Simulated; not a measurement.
# C2H11AlO2Si at 3 levels of theory: results, times and hardware

C2H11AlO2Si (SMILES C[CH2][AlH-]([OH])[OH+][SiH3]) has 17 atoms, and is taken here as neutral and with spin multiplicity 1. A run at the CCSD(T)/def2-SVP level (147 basis functions) took 56 s, on 2 threads of an Arm Neoverse V2.

Neighbour distances include: Si–O 1.70 Å, Al–O 1.78 to 2.00 Å, Al–C 1.97 Å, C–C 1.53 Å. Single points, computed with an electronic-structure code. Each one ran with 2 threads of an Arm Neoverse V2.

| Method | Basis | Energy (hartree) | Correlation energy (hartree) | Wall time | Notes |
| --- | --- | --- | --- | --- | --- |
| MP2 | def2-TZVPP (362 functions) | −764.01522 | −1.06917 | 20 s | 14 frozen orbitals |
| CCSD(T) | def2-SVP (147 functions) | −763.42290 | −0.94373 | 56 s | 14 frozen orbitals |

No ratio is drawn from the two times, since the runs differ in settings.

Another geometry was used too. Neighbour distances include: Si–O 1.66 Å, Al–O 1.66 to 1.98 Å, Al–C 2.02 Å, C–C 1.53 Å. Single point, run with an electronic-structure code. Settings: def2-SVP (147 functions); no search from other starts. r²SCAN-D4 took 4.5 s on 2 threads of an Arm Neoverse V2. Result: energy −764.76290 hartree, HOMO–LUMO gap 4.42 eV.

The CCSD(T)/def2-SVP run was launched with `dft run input.yaml --threads 2 --pin off --max-ram 6090MiB --events-out events.jsonl --progress --plain --runs-dir runs`.

Each time is the wall time of a single run on a shared host, where other jobs can slow it. The program was a development build of December 2026, and later builds may differ in speed. Unless noted, its times include a search for a lower state from other starts. The results hold for the settings shown, and need not be converged.
